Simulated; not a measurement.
# Timings for TiO2Cl2: PBE, CCSD(T) and more

TiO2Cl2 has 5 atoms, and is taken here with a charge of +1 and with spin multiplicity 4, which need not be its ground state. A run at the CCSD(T)/def2-SVP level (95 basis functions) finished in 75 s, on one NVIDIA H100 GPU and 2 threads of an AMD EPYC 7R13 (Zen 3). Every run below took under five minutes.

Neighbour distances: Ti–Cl 2.37 Å, Ti–O 1.85 Å. Single points, run with an electronic-structure code. Settings: def2-SVP (95 functions).

| Method | Energy (hartree) | Correlation energy (hartree) | Wall time | Hardware | Notes |
| --- | --- | --- | --- | --- | --- |
| PBE | −1918.71723 | – | 1.7 min | 1 thread, AMD EPYC 7R13 (Zen 3) | unrestricted |
| r²SCAN | −1919.29867 | – | 2.4 min | 1 thread, AMD EPYC 7R13 (Zen 3) | unrestricted |
| HF | −1916.28291 | – | 1.7 min | 1 thread, AMD EPYC 7R13 (Zen 3) | unrestricted |
| B3LYP | −1919.47269 | – | 46 s | 1 thread, AMD EPYC 7R13 (Zen 3) | unrestricted |
| PBE0 | −1918.75992 | – | 36 s | 1 thread, AMD EPYC 7R13 (Zen 3) | unrestricted |
| ωB97M-V | −1919.26910 | – | 2.0 min | 1 thread, AMD EPYC 7R13 (Zen 3) | unrestricted |
| B2PLYP | −1918.75943 | – | 85 s | 1 thread, AMD EPYC 7R13 (Zen 3) | 21 frozen orbitals; unrestricted |
| RPA@PBE | −1917.34466 | −1.28914 | 92 s | 1 thread, AMD EPYC 7R13 (Zen 3) | 21 frozen orbitals; unrestricted |
| SC-NEVPT2(11,11) | −1916.95278 | – | 2.2 min | 1 × NVIDIA H100 + 2 threads, AMD EPYC 7R13 (Zen 3) | frozen core; restricted open-shell |
| CCSD(T) | −1917.03370 | −0.79396 | 75 s | 1 × NVIDIA H100 + 2 threads, AMD EPYC 7R13 (Zen 3) | 21 frozen orbitals; restricted open-shell |

No ratio to PBE is drawn for the higher levels, because of different hardware or settings or searches for a lower state. ⟨S²⟩ of the unrestricted determinant reaches 5.16, against 3.75 for a pure spin state. The T1 diagnostic reaches 0.046, so coupled cluster is less dependable here than usual.

The CCSD(T) run was launched with `dft run in.yaml --threads 2 --pin off --events-out ev --progress --plain --max-ram 24576MiB --backend cuda --devices 0, --max-vram 18GiB`.

Each time is the wall time of a single run on a shared host, where other jobs can slow it. Other jobs may have used the GPU too. The times of the program are those of a development build of December 2026. Unless noted, its times include a search for a lower state from other starts. Results belong to these settings; their convergence is not shown here.
